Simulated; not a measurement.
# BSi3H9: results and run times by method

BSi3H9 has 13 atoms, and is taken here with a charge of −1 and with spin multiplicity 2. A run at the PBE0-D4/def2-TZVPD level (247 basis functions) needed 12 s, on 2 threads of an AMD EPYC 7R13 (Zen 3), building on an earlier run.

Neighbour distances: B–Si 2.01 Å, Si–H 1.50 Å. Single points, computed with an electronic-structure code. Settings: def2-TZVPD (247 functions); unrestricted; no search from other starts; started from an earlier run. Each one ran with 2 threads of an AMD EPYC 7R13 (Zen 3).

| Method | Energy (hartree) | Wall time |
| --- | --- | --- |
| PBE-D4 | −898.27197 | 7.0 s |
| r²SCAN-D4 | −898.67599 | 13 s |
| PBE0-D4 | −898.37350 | 12 s |

No ratio to PBE-D4 is drawn for r²SCAN-D4 or PBE0-D4, because of a start from an earlier run. The highest filled level lies above zero in at least one run, where the extra charge is then held only by the finite basis.

The PBE0-D4 run was launched with `dft run in.yaml --threads 2 --pin off --events-out ev --progress --plain --max-ram 20480MiB --backend cpu`.

Each time is the wall time of a single run on a shared host, where other jobs can slow it. The times of the program are those of a development build of December 2026. The results hold for the settings shown, and need not be converged.
